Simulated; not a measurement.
# CH8AlGaSi at 11 levels of theory: results, times and hardware

CH8AlGaSi (SMILES C[SiH]([AlH2])[GaH2]) has 12 atoms, and is taken here as neutral and with spin multiplicity 1. A run at the CCSD(T)/def2-TZVPP level (275 basis functions) needed 2.8 min, on 4 threads of an Arm Neoverse V2.

Neighbour distances include: Ga–Si 2.40 Å, Al–Si 2.45 Å, Si–C 1.89 Å, Ga–H 1.57 to 1.58 Å. Single points, run with an electronic-structure code. Each run used 4 threads of an Arm Neoverse V2.

| Method | Basis | Energy (hartree) | Correlation energy (hartree) | HOMO–LUMO gap (eV) | Dipole (D) | Wall time | Notes |
| --- | --- | --- | --- | --- | --- | --- | --- |
| LDA | def2-TZVPP (275 functions) | −2494.01891 | – | 2.59 | – | 1.6 s |  |
| revPBE-D4 | def2-TZVPP (275 functions) | −2499.45856 | – | 2.78 | – | 2.3 s |  |
| B97M-V | def2-TZVPP (275 functions) | −2499.21042 | – | 3.01 | – | 10 s |  |
| r²SCAN-D4 | def2-TZVPP (275 functions) | −2499.60663 | – | 3.11 | 1.23 | 6.0 s | also forces |
| HSE06-D4 | def2-TZVPP (275 functions) | −2499.14483 | – | 3.65 | – | 3.8 s |  |
| LC-ωPBE | def2-TZVPP (275 functions) | −2499.25066 | – | 8.78 | – | 3.0 s |  |
| PBE0-D4 | def2-TZVPP (275 functions) | −2499.16197 | – | 4.39 | – | 3.8 s |  |
| B2PLYP | def2-TZVPP (275 functions) | −2499.04494 | – | – | – | 6.5 s | 20 frozen orbitals |
| MP2 | def2-SVPD (170 functions) | −2496.70824 | −0.54908 | – | – | 2.6 s | 20 frozen orbitals; density fitting; also forces |
| RPA@PBE | def2-TZVPP (275 functions) | −2497.67378 | −1.11378 | – | – | 6.5 s | 20 frozen orbitals |
| CCSD(T) | def2-TZVPP (275 functions) | −2497.32944 | −0.69846 | – | – | 2.8 min | 20 frozen orbitals |

At the same numerical settings on the same kind of machine, B2PLYP/def2-TZVPP took about 4.2 times as long as LDA/def2-TZVPP, RPA@PBE/def2-TZVPP about 4.2 times and CCSD(T)/def2-TZVPP about 110 times. No ratio to LDA/def2-TZVPP is drawn for r²SCAN-D4/def2-TZVPP or MP2/def2-SVPD, since the runs differ in settings.

The CCSD(T)/def2-TZVPP run was launched with `dft run in.yaml --threads 4 --pin off --events-out ev --progress --plain --max-ram 10444MiB`.

Each time is the wall time of a single run on a host shared with other jobs, which makes it rough. The times of the program are those of a development build of December 2026. Unless noted, its times include a search for a lower state from other starts. The results hold for the settings shown, and need not be converged.
